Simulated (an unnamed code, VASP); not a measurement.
# What r²SCAN cost for Cs2Pd3Se4

The system is a periodic cell of composition Cs2Pd3Se4. A relaxation of the atoms at the r²SCAN level (9 atoms, 4×4×4 k mesh) finished in 2.6 min in the unnamed code, on 2 threads of an Arm Neoverse V2, building on an earlier run.

Starting cell: 9 atoms, edges of 6.356, 7.918 and 6.357 Å, angles of 78°, 118.8° and 78°, 28.42 Å³ per atom. Relaxation of the atoms, computed with the unnamed code. Further output: DOS, populations and fields on a grid. Settings: plane waves to 500 eV with PAW; a 4×4×4 k mesh; no spin polarisation; started from an earlier run. r²SCAN took 2.6 min on 2 threads of an Arm Neoverse V2. Result: gap 1.26 eV.

Another cell: 9 atoms, edges of 6.424, 8.003 and 6.425 Å, angles of 78°, 118.8° and 78°, 29.35 Å³ per atom. Single point with forces and stress, run with VASP 6.6.1. Settings: plane waves to 500 eV with PAW (Cs_sv, Pd, Se); a 5×5×5 k mesh; no spin polarisation; PBEsol. Result: gap 1.11 eV, pressure 0.6 GPa, largest force 0.583 eV/Å.

The forces show that the atoms are well away from equilibrium.

The r²SCAN run was launched with `dft run input.yaml --threads 2 --pin off --max-ram 3584MiB --backend cpu --events-out ev --progress --plain --runs-dir out`.

Each time is the wall time of a single run on a shared host, where other jobs can slow it. The times of the unnamed code are those of a development build of December 2026. Gaps are read on the k mesh, which can miss the band edges. The results hold for the settings shown, and need not be converged.
